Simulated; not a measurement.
# C3HO: results and run times by method

C3HO (SMILES [H][C-]=[O+]C#[C-]) has 5 atoms, and is taken here with a charge of −1 and with spin multiplicity 1. A run at the r²SCAN-D4/def2-SVPD level (91 basis functions) took 2.8 s, on 1 thread of an Intel Xeon at 2.5 GHz (Skylake/Cascade Lake). Every run below took under ten seconds.

Neighbour distances: C–O 1.29 to 1.37 Å, C–C 1.23 Å, C–H 1.15 Å. Single points, run with an electronic-structure code. Each run used 1 thread of an Intel Xeon at 2.5 GHz (Skylake/Cascade Lake).

| Method | Basis | Energy (hartree) | Wall time | Notes |
| --- | --- | --- | --- | --- |
| r²SCAN-D4 | def2-SVPD (91 functions) | −189.68048 | 2.8 s | no search from other starts |
| HF | STO-3G (21 functions) | −186.23150 | 0.27 s |  |

No ratio is drawn from the two times, since the runs differ in settings.

The r²SCAN-D4/def2-SVPD run was launched with `dft run input.yaml --threads 1 --pin off --max-ram 2610MiB --events-out events.jsonl --progress --plain --runs-dir runs`.

Times are wall-clock times, each measured once on a host shared with other jobs, which makes it rough. The program was a development build of December 2026, and later builds may differ in speed. Unless noted, its times include a search for a lower state from other starts. The results hold for the settings shown, and need not be converged.
